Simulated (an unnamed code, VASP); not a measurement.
# Fe at 5 levels of theory: results, times and hardware

The system is a crystal of composition Fe. A run at the PBE0 level (2 atoms, 6×6×4 k mesh) finished in VASP, with 1 MPI rank on an Intel Xeon.

Starting cell: 2 atoms, space group P6_3/mmc, edges of 2.434, 2.434 and 3.842 Å, angles of 90°, 90° and 120°, 9.86 Å³ per atom. Relaxations of cell and atoms, run with the unnamed code.

| Method | Basis | k mesh | Relaxed volume (Å³/atom) | Gap (eV) | Net moment (μB) | Wall time | Hardware | Notes |
| --- | --- | --- | --- | --- | --- | --- | --- | --- |
| PBE | PAW, 420 eV | 20×20×12 | 10.20 | none | – | 51 s | 1 thread, Arm Neoverse V1 | no spin polarisation |
| PBEsol | PAW, 420 eV | 21×21×12 | 9.81 | none | – | 31 s | 1 thread, Arm Neoverse V2 | no spin polarisation |
| r²SCAN | PAW, 500 eV | 12×12×6 | 12.15 | none | 5.54 | 4.0 min | 1 thread, Intel Xeon at 2.5 GHz (Skylake/Cascade Lake) | spin-polarised; also populations |
| PBEsol0 | PAW, 420 eV | 6×6×4 | 9.37 | none | 0.31 | 7.2 min | 2 threads, Intel Xeon at 2.5 GHz (Skylake/Cascade Lake) | spin-polarised |

No ratio to PBE is drawn for r²SCAN or PBEsol0, since the runs differ in hardware and settings. A busy host probably lengthened the run of r²SCAN.

The cell is the same as at the start above. Single points with forces, stress and populations, run with VASP 6.6.1. Settings: plane waves to 520 eV with PAW (Fe); spin-polarised.

| Method | k mesh | Gap (eV) | Pressure (GPa) | Net moment (μB) | Hardware | Notes |
| --- | --- | --- | --- | --- | --- | --- |
| PBE | 10×10×6 | – | 192.4 | 9.00 | 1 MPI rank, Intel Xeon 6975P-C (Granite Rapids) | total moment held |
| r²SCAN | 18×18×12 | none | 0.7 | 0.00 | 1 MPI rank, Intel Xeon |  |
| PBE0 | 6×6×4 | none | −7.9 | 0.56 | 1 MPI rank, Intel Xeon |  |

Each step of the PBE0 run was launched with `mpirun -np 1 vasp_std > vasp.out`.

Each time is the wall time of a single run on a host shared with other jobs, which makes it rough. The unnamed code was a development build of December 2026, and later builds may differ in speed. With spin, its times can include a search for a lower state. The 6×6×4 mesh is coarse, and a denser one would cost more. Some runs may not have reached the lowest state. Results belong to these settings; their convergence is not shown here.
